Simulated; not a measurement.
# Timings for H3TeSO: B3LYP, PBE0 and more

H3TeSO has 6 atoms, and is taken here with a charge of +1 and with spin multiplicity 1. A geometry optimisation at the PBE0-D4/def2-TZVP level (136 basis functions) took 21 s, on 2 threads of an Arm Neoverse V1.

Neighbour distances at the start: Te–S 2.25 Å, Te–H 1.65 Å, O–H 0.97 Å. No bond of normal length joins H2O and HTeS, which come within 2.15 Å. Geometry optimisations, run with an electronic-structure code. Settings: core potential.
- B3LYP-D4 (def2-SVP, 73 functions): 16 s on 1 thread of an Arm Neoverse V2; energy −742.85426 hartree
- BHLYP (def2-SVP, 73 functions): 26 s on 1 thread of an Arm Neoverse V1; energy −742.62819 hartree
- PBE0-D4 (def2-TZVP, 136 functions): 21 s on 2 threads of an Arm Neoverse V1; energy −742.77997 hartree

No ratio to B3LYP-D4/def2-SVP is drawn for BHLYP/def2-SVP or PBE0-D4/def2-TZVP, since the runs differ in hardware and settings.

The PBE0-D4/def2-TZVP run was launched with `dft run in.yaml --threads 2 --pin off --events-out ev --progress --plain --max-ram 4352MiB`.

Times are wall-clock times, each measured once on a shared host, where other jobs can slow it. The program was a development build of December 2026, and later builds may differ in speed. Unless noted, its times include a search for a lower state from other starts. Results belong to these settings; their convergence is not shown here.
